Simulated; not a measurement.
# The cost of calculations on CH6CuNO

CH6CuNO has 10 atoms, and is taken here with a charge of −1 and with spin multiplicity 2. A run at the PBE0-D4/def2-TZVPD level (216 basis functions) took 12 s, on 2 threads of an AMD EPYC 7R13 (Zen 3), building on an earlier run.

Neighbour distances include: Cu–O 1.79 Å, Cu–N 1.92 Å, C–O 1.39 Å, N–H 1.03 Å. Single points, run with an electronic-structure code. Settings: def2-TZVPD (216 functions); unrestricted; no search from other starts; started from an earlier run. Hardware for each run: 2 threads of an AMD EPYC 7R13 (Zen 3).

| Method | Energy (hartree) | Wall time |
| --- | --- | --- |
| PBE-D4 | −1811.87903 | 6.0 s |
| r²SCAN-D4 | −1812.20884 | 14 s |
| PBE0-D4 | −1811.87237 | 12 s |

No ratio to PBE-D4 is drawn for r²SCAN-D4 or PBE0-D4, because of a start from an earlier run. The highest filled level lies above zero in at least one run, where the extra charge is then held only by the finite basis.

The PBE0-D4 run was launched with `dft run in.yaml --threads 2 --pin off --events-out ev --progress --plain --max-ram 32768MiB --backend cpu`.

Each time is the wall time of a single run on a host shared with other jobs, which makes it rough. The times of the program are those of a development build of December 2026. Results belong to these settings; their convergence is not shown here.
